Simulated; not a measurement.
# The cost of calculations on CH2InNO

CH2InNO has 6 atoms, and is taken here as neutral and with spin multiplicity 3, which need not be its ground state. A run at the PBE0-D4/def2-TZVP level (155 basis functions) took 3.9 s, on 4 threads of an Arm Neoverse V1. Every run below took under ten seconds.

Neighbour distances: In–N 2.05 Å, C–O 1.17 Å, C–N 1.20 Å, In–H 1.71 Å. Single points, computed with an electronic-structure code. Settings: def2-TZVP (155 functions); unrestricted; no search from other starts; core potential. Hardware for each run: 4 threads of an Arm Neoverse V1.

| Method | Energy (hartree) | Wall time | Notes |
| --- | --- | --- | --- |
| PBE-D4 | −359.16570 | 2.0 s | started from an earlier run |
| r²SCAN-D4 | −359.32815 | 4.4 s | started from an earlier run |
| PBE0-D4 | −359.14374 | 3.9 s |  |

No ratio to PBE-D4 is drawn for r²SCAN-D4 or PBE0-D4, because of different settings or a start from an earlier run.

The PBE0-D4 run was launched with `dft run in.yaml --threads 4 --pin off --events-out ev --progress --plain --max-ram 3916MiB`.

Each time is the wall time of a single run on a shared host, where other jobs can slow it. The times of the program are those of a development build of December 2026. Results belong to these settings; their convergence is not shown here.
